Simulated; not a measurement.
# Timings for C2H5GeNO: PBE, CCSD(T) and more

C2H5GeNO has 10 atoms, and is taken here as neutral and with spin multiplicity 1. A run at the CCSD(T)/def2-TZVPP level (242 basis functions) finished in 63 s, on 4 threads of an AMD EPYC 9R45 (Zen 5). Every run below took under five minutes.

Neighbour distances include: Ge–C 1.98 Å, C–O 1.35 to 1.48 Å, C–N 1.28 to 1.46 Å, C–C 1.85 Å. Single points, computed with an electronic-structure code. Hardware for each run: 4 threads of an AMD EPYC 9R45 (Zen 5).

| Method | Basis | Energy (hartree) | Correlation energy (hartree) | HOMO–LUMO gap (eV) | Dipole (D) | Wall time | Notes |
| --- | --- | --- | --- | --- | --- | --- | --- |
| PBE-D4 | def2-TZVPP (242 functions) | −2285.65942 | – | 5.61 | 1.00 | 1.1 s | also forces |
| r²SCAN-D4 | def2-TZVPP (242 functions) | −2286.08850 | – | 6.07 | 0.98 | 1.9 s | also forces |
| B3LYP-D4 | def2-TZVPP (242 functions) | −2286.26777 | – | 7.44 | 0.93 | 1.9 s | also forces |
| PBE0-D4 | def2-TZVPP (242 functions) | −2285.71624 | – | 7.95 | – | 1.2 s |  |
| ωB97X-V | def2-TZVPP (242 functions) | −2285.95588 | – | 12.59 | – | 2.9 s |  |
| B2PLYP | def2-TZVPP (242 functions) | −2285.67872 | – | – | – | 2.3 s | 13 frozen orbitals |
| MP2 | def2-QZVPP (467 functions) | −2284.71057 | −1.32990 | – | – | 9.5 s | 13 frozen orbitals |
| CCSD(T) | def2-TZVPP (242 functions) | −2284.40887 | −1.07952 | – | – | 63 s | 13 frozen orbitals |

On like hardware and at like settings, r²SCAN-D4/def2-TZVPP took about 1.7 times as long as PBE-D4/def2-TZVPP, and B3LYP-D4/def2-TZVPP about 1.7 times. No ratio to PBE-D4/def2-TZVPP is drawn for the other higher levels, since the runs differ in settings.

The CCSD(T)/def2-TZVPP run was launched with `dft run in.yaml --threads 4 --pin off --events-out ev --progress --plain --max-ram 10444MiB`.

Times are wall-clock times, each measured once on a shared host, where other jobs can slow it. The times of the program are those of a development build of December 2026. Unless noted, its times include a search for a lower state from other starts. Results belong to these settings; their convergence is not shown here.
